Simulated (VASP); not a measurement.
What PBE and r²SCAN cost for Si2Te4S

The system is a crystal of composition Si2Te4S. A run at the r²SCAN level (7 atoms, 6×6×6 k mesh) finished in 12 min in VASP, with 1 MPI rank on an AMD EPYC (Zen 5).

Cell: 7 atoms, space group I4/m, edges of 6.460 Å, angles of 106°, 106° and 116.7°, 29.30 Å³ per atom. Single points with forces, stress and fields on a grid, computed with VASP 6.6.1. Settings: a 6×6×6 k mesh; no spin polarisation. Each run used 1 MPI rank on an AMD EPYC (Zen 5).

Method  Basis                    Gap (eV)  Pressure (GPa)  Largest force (eV/Å)  Wall time
PBE     PAW (S, Si, Te), 500 eV  none      0.0             0.019                 2.3 min
r²SCAN  PAW (S, Si, Te), 550 eV  none      −0.7            0.227                 12 min

No cost ratio is given, since the runs differ in settings. The time of r²SCAN includes a first step with PBE, which took 2.5 min.

Each step of the r²SCAN run was launched with:
    mpirun -np 1 vasp_std > vasp.out

Each time is the wall time of a single run on a host shared with other jobs, which makes it rough. The results hold for the settings shown, and need not be converged.
